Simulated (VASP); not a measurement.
# The cost of calculations on Zr2NF2

The system is a slab of composition Zr2NF2. A run at the r²SCAN level (5 atoms, 12×12×1 k mesh) needed 24 min in VASP, with 1 MPI rank on an Intel Xeon.

Cell: 5 atoms, edges of 3.273, 3.273 and 34.000 Å, angles of 90°, 90° and 120°. Single points with forces and stress, computed with VASP 6.6.1. Settings: a 12×12×1 k mesh; no spin polarisation. Each run used 1 MPI rank on an Intel Xeon.
- PBE-D3(BJ) (plane waves to 520 eV with PAW (F, N, Zr_sv)): 4.5 min; no gap, largest force 0.020 eV/Å
- r²SCAN (plane waves to 580 eV with PAW (F, N, Zr_sv)): 24 min; no gap, largest force 0.161 eV/Å

No cost ratio is given, since the runs differ in settings. The time of r²SCAN includes a first step with PBE, which took 6.0 min.

Each step of the r²SCAN run was launched with `mpirun -np 1 vasp_std > vasp.out`.

Times are wall-clock times, each measured once on a host shared with other jobs, which makes it rough. Results belong to these settings; their convergence is not shown here.
